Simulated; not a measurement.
# Timings for NaGeSiH5: HF and r²SCAN

NaGeSiH5 has 8 atoms, and is taken here as neutral and with spin multiplicity 1. A run at the r²SCAN-D4/def2-SVP level (90 basis functions) took 5.7 s, on 1 thread of an Intel Xeon at 2.5 GHz (Skylake/Cascade Lake).

Neighbour distances include: Ge–Si 2.33 Å, Na–Ge 3.40 Å, Na–Si 3.11 Å, Ge–H 1.51 to 1.57 Å. Single points, run with an electronic-structure code. Each one ran with 1 thread of an Intel Xeon at 2.5 GHz (Skylake/Cascade Lake).

| Method | Basis | Energy (hartree) | Wall time | Notes |
| --- | --- | --- | --- | --- |
| r²SCAN-D4 | def2-SVP (90 functions) | −2531.20910 | 5.7 s | no search from other starts |
| HF | STO-3G (41 functions) | −2499.96406 | 0.84 s |  |

No cost ratio is given, since the runs differ in settings.

The r²SCAN-D4/def2-SVP run was launched with `dft run input.yaml --threads 1 --pin off --max-ram 2610MiB --events-out events.jsonl --progress --plain --runs-dir runs`.

Times are wall-clock times, each measured once on a host shared with other jobs, which makes it rough. The times of the program are those of a development build of December 2026. Unless noted, its times include a search for a lower state from other starts. Results belong to these settings; their convergence is not shown here.
